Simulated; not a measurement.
PtCl2: results and run times by method

The system is a crystal of composition PtCl2. A run at the HSE06 level (18 atoms, 2×2×2 k mesh) finished in 27 s, on one NVIDIA H100 GPU and 4 threads of an AMD EPYC 7R13 (Zen 3). Every run below took under a minute.

Cell: 18 atoms, space group R-3m, edges of 8.047 Å, angles of 108.1°, 23.37 Å³ per atom. Single points with forces, stress and bands on a path, run with an electronic-structure code. Settings: no spin polarisation. Each run used one NVIDIA H100 GPU and 4 threads of an AMD EPYC 7R13 (Zen 3).

Method  Basis        k mesh  Gap (eV)  Pressure (GPa)  Largest force (eV/Å)  Wall time
PBE     PAW, 420 eV  4×4×4   1.54      2.8             0.130                 4.2 s
r²SCAN  PAW, 500 eV  4×4×4   1.85      1.1             0.024                 3.8 s
HSE06   PAW, 420 eV  2×2×2   3.01      0.8             0.240                 27 s
PBE0    PAW, 420 eV  2×2×2   3.78      0.9             0.222                 22 s

No ratio to PBE is drawn for r²SCAN, HSE06 or PBE0, since the runs differ in settings.

Starting cell: 18 atoms, space group R-3m, edges of 8.098 Å, angles of 108.1°, 23.79 Å³ per atom. Relaxation of cell and atoms, run with an electronic-structure code. Further output: fields on a grid. Settings: plane waves to 500 eV with PAW; a 4×4×4 k mesh; no spin polarisation. r²SCAN+rVV10 took 20 s on one NVIDIA H100 GPU and 4 threads of an AMD EPYC 7R13 (Zen 3). Result: relaxed volume 23.37 Å³/atom, gap 1.85 eV.

Times are wall-clock times, each measured once on a host shared with other jobs, which makes it rough. Other jobs may have used the GPU too. The times of the program are those of a development build of December 2026. Gaps are read on the k mesh, which can miss the band edges. The results hold for the settings shown, and need not be converged.
